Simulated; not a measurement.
# NaAuGa2N2 at 2 levels of theory: results, times and hardware

The system is a crystal of composition NaAuGa2N2. A run at the r²SCAN level (6 atoms, 12×12×4 k mesh) needed 5.4 min, on 1 thread of an Intel Xeon Platinum 8488C (Sapphire Rapids). Every run below took under ten minutes.

Cell: 6 atoms, space group Cm, edges of 3.180, 3.180 and 9.781 Å, angles of 97.9°, 97.9° and 59.3°, 14.00 Å³ per atom. Single points with forces, stress, bands on a path, DOS, Bader charges, populations and fields on a grid, run with an electronic-structure code. Settings: a 12×12×4 k mesh; no spin polarisation. Each one ran with 1 thread of an Intel Xeon Platinum 8488C (Sapphire Rapids).
- PBE (plane waves to 420 eV with PAW): 3.1 min; no gap, pressure 0.0 GPa, largest force 0.010 eV/Å
- r²SCAN (plane waves to 500 eV with PAW): 5.4 min; no gap, pressure −4.2 GPa, largest force 0.255 eV/Å

No cost ratio is given, since the runs differ in settings.

The r²SCAN run was launched with `dft run input.yaml --threads 1 --pin off --max-ram 2560MiB --backend cpu --events-out ev --progress --plain --runs-dir out`.

Times are wall-clock times, each measured once on a shared host, where other jobs can slow it. The program was a development build of December 2026, and later builds may differ in speed. The results hold for the settings shown, and need not be converged.
